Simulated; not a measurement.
# What PBE and BCCD(T) cost for CH4B

CH4B has 6 atoms, and is taken here as neutral and with spin multiplicity 4, which need not be its ground state. A run at the BCCD(T)/cc-pVDZ level (48 basis functions) needed 12 s, on 1 thread of an Intel Xeon at 2.8 GHz. Every run below took under a minute.

Neighbour distances: B–C 1.52 Å, C–H 1.09 Å, B–H 1.20 Å. Single points, computed with an electronic-structure code. Each run used 1 thread of an Intel Xeon at 2.8 GHz.

| Method | Basis | Energy (hartree) | Correlation energy (hartree) | Dipole (D) | Wall time | Notes |
| --- | --- | --- | --- | --- | --- | --- |
| LDA | cc-pVDZ (48 functions) | −64.34881 | – | – | 0.94 s | unrestricted |
| PBE | cc-pVDZ (48 functions) | −64.94692 | – | – | 2.5 s | unrestricted |
| r²SCAN | cc-pVDZ (48 functions) | −65.01371 | – | 0.52 | 4.6 s | unrestricted; also forces |
| HF | cc-pVDZ (48 functions) | −64.58701 | – | – | 0.72 s | unrestricted |
| B3LYP | cc-pVDZ (48 functions) | −65.05439 | – | – | 0.99 s | unrestricted |
| PBE0 | cc-pVDZ (48 functions) | −64.96050 | – | 0.30 | 1.2 s | unrestricted; also forces |
| ωB97M-V | cc-pVDZ (48 functions) | −64.98519 | – | 0.16 | 3.9 s | unrestricted; also forces |
| B2PLYP | cc-pVDZ (48 functions) | −64.95413 | – | – | 1.4 s | 2 frozen orbitals; unrestricted |
| MP2 | 6-31G (26 functions) | −64.66683 | −0.11448 | – | 0.15 s | 2 frozen orbitals; unrestricted; no search from other starts; density fitting; also forces |
| RPA@PBE | cc-pVDZ (48 functions) | −64.96397 | −0.39778 | – | 2.4 s | 2 frozen orbitals; unrestricted |
| BCCD(T) | cc-pVDZ (48 functions) | −64.83050 | −0.25036 | – | 12 s | no frozen orbitals; restricted open-shell; density fitting; also forces |

No ratio to PBE/cc-pVDZ is drawn for the higher levels, because of different settings or searches for a lower state. The T1 diagnostic reaches 0.087, so coupled cluster is less dependable here than usual.

The BCCD(T)/cc-pVDZ run was launched with `dft run in.yaml --threads 1 --pin off --events-out ev --progress --plain --max-ram 2393MiB`.

Each time is the wall time of a single run on a host shared with other jobs, which makes it rough. The program was a development build of December 2026, and later builds may differ in speed. Unless noted, its times include a search for a lower state from other starts. The results hold for the settings shown, and need not be converged.
